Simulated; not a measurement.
# Timings for BSi2NH8O2: r²SCANh and B3LYP

BSi2NH8O2 has 14 atoms, and is taken here with a charge of −1 and with spin multiplicity 2. A run at the B3LYP/aug-pcseg-2 level (468 basis functions) finished in 5.3 min, on 4 threads of an AMD EPYC 9R45 (Zen 5). Every run below took under ten minutes.

Neighbour distances include: Si–O 1.64 to 1.65 Å, B–O 1.37 to 1.38 Å, B–N 1.41 Å, Si–H 1.48 to 1.49 Å. Single points, computed with an electronic-structure code. Settings: unrestricted. Each one ran with 4 threads of an AMD EPYC 9R45 (Zen 5).
- B3LYP (aug-pcseg-2, 468 functions; scalar-relativistic; also forces): 5.3 min; energy −815.49154 hartree
- r²SCANh (def2-SVP, 132 functions; density fitting): 2.6 s; energy −813.43063 hartree

No ratio is drawn from the two times, since the runs differ in settings.

The B3LYP/aug-pcseg-2 run was launched with `dft run in.yaml --threads 4 --pin off --events-out ev --progress --plain --max-ram 11315MiB`.

Times are wall-clock times, each measured once on a shared host, where other jobs can slow it. The times of the program are those of a development build of December 2026. Unless noted, its times include a search for a lower state from other starts. Results belong to these settings; their convergence is not shown here.
